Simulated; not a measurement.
# Be5Fe: results and run times by method

The system is a crystal of composition Be5Fe. A run at the r²SCAN level (6 atoms, 10×10×10 k mesh) needed 12 s, on 1 thread of an Arm Neoverse V2. Every run below took under five minutes.

Cell: 6 atoms, space group F-43m, edges of 4.129 Å, angles of 60°, 8.29 Å³ per atom. Single points with forces and stress, run with an electronic-structure code. Settings: a 10×10×10 k mesh.
- LDA (plane waves to 420 eV with PAW; spin-polarised; also Bader charges, populations and fields on a grid): 97 s on 2 threads of an Arm Neoverse N1; no gap, pressure −9.2 GPa, largest force 0.097 eV/Å, net moment 1.32 μB
- PBE (plane waves to 420 eV with PAW; no spin polarisation; also fields on a grid): 5.3 s on 1 thread of an Arm Neoverse V2; no gap, pressure −2.6 GPa, largest force 0.165 eV/Å
- r²SCAN (plane waves to 500 eV with PAW; no spin polarisation): 12 s on 1 thread of an Arm Neoverse V2; no gap, pressure −4.1 GPa, largest force 0.203 eV/Å

No ratio to PBE is drawn for r²SCAN, since the runs differ in settings.

The r²SCAN run was launched with `dft run input.yaml --threads 1 --pin off --max-ram 2560MiB --backend cpu --events-out ev --progress --plain --runs-dir out`.

Times are wall-clock times, each measured once on a host shared with other jobs, which makes it rough. The times of the program are those of a development build of December 2026. With spin, its times can include a search for a lower state. The results hold for the settings shown, and need not be converged.
